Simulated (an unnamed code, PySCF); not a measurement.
C3H5Br at 14 levels of theory: results, times and hardware

C3H5Br (SMILES CC=CBr) has 9 atoms, and is taken here as neutral and with spin multiplicity 1. A run at the CCSD(T)/def2-TZVPP level (211 basis functions) needed 84 s in the unnamed code, on 4 threads of an Arm Neoverse V1.

Neighbour distances: C–Br 1.88 Å, C–C 1.32 to 1.49 Å, C–H 1.08 to 1.09 Å. Single points, run with the unnamed code. Hardware for each run: 4 threads of an Arm Neoverse V1.

Method     Basis                       Energy (hartree)  Correlation energy (hartree)  HOMO–LUMO gap (eV)  Dipole (D)  Wall time  Notes
LDA        def2-TZVPP (211 functions)  −2686.83586       –                             4.82                –           1.1 s
revPBE-D4  def2-TZVPP (211 functions)  −2691.27139       –                             4.92                –           1.4 s
B97M-V     def2-TZVPP (211 functions)  −2691.04687       –                             5.44                –           7.0 s
r²SCAN-D4  def2-TZVPP (211 functions)  −2691.41730       –                             5.31                2.07        3.8 s      also forces
BHLYP-D4   def2-TZVPP (211 functions)  −2691.42744       –                             9.10                –           2.4 s
HSE06-D4   def2-TZVPP (211 functions)  −2691.06336       –                             6.23                –           2.4 s
PBE0-D4    def2-TZVPP (211 functions)  −2691.06644       –                             7.01                –           2.2 s
B2PLYP     def2-TZVPP (211 functions)  −2691.01148       –                             –                   –           4.0 s      12 frozen orbitals
MP2        def2-QZVPP (410 functions)  −2690.13263       −1.12530                      –                   –           15 s       12 frozen orbitals
RPA@PBE    def2-TZVPP (211 functions)  −2690.14911       −1.24017                      –                   –           3.5 s      12 frozen orbitals
CCSD(T)    def2-TZVPP (211 functions)  −2689.79371       −0.84111                      –                   –           84 s       12 frozen orbitals

At the same numerical settings on the same kind of machine, B2PLYP/def2-TZVPP took about 3.6 times as long as LDA/def2-TZVPP, RPA@PBE/def2-TZVPP about 3.1 times and CCSD(T)/def2-TZVPP about 76 times. No ratio to LDA/def2-TZVPP is drawn for r²SCAN-D4/def2-TZVPP or MP2/def2-QZVPP, since the runs differ in settings.

Another geometry was used too. Neighbour distances: C–Br 1.89 Å, C–C 1.32 to 1.50 Å, C–H 1.08 to 1.09 Å. Single points, computed with PySCF 2.14.0.

Method   Basis                   Energy (hartree)  Correlation energy (hartree)  HOMO–LUMO gap (eV)  Dipole (D)  Hardware                                               Notes
PBE      cc-pVDZ (94 functions)  −2690.88157       –                             4.80                1.85        1 thread, Intel Xeon at 2.7 GHz
r²SCAN   cc-pVDZ (94 functions)  −2691.34427       –                             5.21                2.02        1 thread, Intel Xeon at 2.7 GHz
PBE0     cc-pVDZ (94 functions)  −2690.99128       –                             6.95                1.99        1 thread, Intel Xeon at 2.7 GHz
B2PLYP   cc-pVDZ (94 functions)  −2690.86518       –                             –                   –           1 thread, Intel Xeon at 2.7 GHz                        12 frozen orbitals
MP2      6-31G* (84 functions)   −2689.22063       −0.63276                      –                   –           1 thread, Intel Xeon Platinum 8488C (Sapphire Rapids)  12 frozen orbitals
CCSD(T)  cc-pVDZ (94 functions)  −2689.48491       −0.60310                      –                   –           1 thread, Intel Xeon at 2.7 GHz                        12 frozen orbitals

Neighbour distances at the start: C–Br 1.90 Å, C–C 1.32 to 1.49 Å, C–H 1.08 to 1.09 Å. Geometry optimisation, computed with the unnamed code. Settings: def2-TZVP (171 functions). PBE0-D4 took 7.0 s on one NVIDIA H100 GPU and 2 threads of an AMD EPYC 7R13 (Zen 3). Result: energy −2691.06468 hartree, dipole 2.04 D.

The CCSD(T)/def2-TZVPP run was launched with:
    dft run in.yaml --threads 4 --pin off --events-out ev --progress --plain --max-ram 10444MiB

Each time is the wall time of a single run on a shared host, where other jobs can slow it. Other jobs may have used the GPU too. The unnamed code was a development build of December 2026, and later builds may differ in speed. Unless noted, its times include a search for a lower state from other starts. Results belong to these settings; their convergence is not shown here.
